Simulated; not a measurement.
# Timings for CH3OSSi: PBE, CCSD(T) and more

CH3OSSi has 7 atoms, and is taken here with a charge of −1 and with spin multiplicity 1. A run at the CCSD(T)/def2-TZVPPD level (227 basis functions) needed 98 s, on 2 threads of an Arm Neoverse V2. Every run below took under five minutes.

Neighbour distances include: Si–S 2.20 Å, S–O 1.77 Å, Si–O 1.67 Å, Si–C 1.72 Å. Single points, run with an electronic-structure code. Settings: def2-TZVPPD (227 functions). Hardware for each run: 2 threads of an Arm Neoverse V2.
- PBE-D4: 2.8 s; energy −802.47814 hartree
- r²SCAN-D4: 6.0 s; energy −802.80657 hartree
- B3LYP-D4: 4.2 s; energy −802.96880 hartree
- PBE0-D4: 4.0 s; energy −802.53180 hartree, HOMO–LUMO gap 3.86 eV
- ωB97M-V: 14 s; energy −802.83816 hartree
- CCSD(T) (12 frozen orbitals): 98 s; energy −801.78530 hartree, correlation energy −0.78376 hartree

With matching settings and hardware, r²SCAN-D4 took about 2.2 times as long as PBE-D4, ωB97M-V about 4.9 times and CCSD(T) about 36 times.

The CCSD(T) run was launched with `dft run in.yaml --threads 2 --pin off --events-out ev --progress --plain --max-ram 4352MiB`.

Times are wall-clock times, each measured once on a host shared with other jobs, which makes it rough. The program was a development build of December 2026, and later builds may differ in speed. Unless noted, its times include a search for a lower state from other starts. Results belong to these settings; their convergence is not shown here.
